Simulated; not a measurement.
# AlSnGeH5F: results and run times by method

AlSnGeH5F (SMILES [F][GeH+][AlH][SnH3]) has 9 atoms, and is taken here with a charge of +1 and with spin multiplicity 1. A run at the CCSD(T)/def2-SVP level (115 basis functions) took 20 s, on 2 threads of an Arm Neoverse V2.

Neighbour distances include: Al–Sn 2.69 Å, Al–Ge 2.62 Å, Ge–F 1.72 Å, Sn–H 1.70 Å. Single points, computed with an electronic-structure code. Settings: core potential. Each run used 2 threads of an Arm Neoverse V2.
- MP2 (def2-TZVPP, 241 functions; 19 frozen orbitals): 9.0 s; energy −2633.67140 hartree, correlation energy −0.88000 hartree
- CCSD(T) (def2-SVP, 115 functions; 19 frozen orbitals): 20 s; energy −2632.92255 hartree, correlation energy −0.62328 hartree

No ratio is drawn from the two times, since the runs differ in settings.

The CCSD(T)/def2-SVP run was launched with `dft run input.yaml --threads 2 --pin off --max-ram 4350MiB --events-out events.jsonl --progress --plain --runs-dir runs`.

Each time is the wall time of a single run on a host shared with other jobs, which makes it rough. The program was a development build of December 2026, and later builds may differ in speed. Unless noted, its times include a search for a lower state from other starts. Results belong to these settings; their convergence is not shown here.
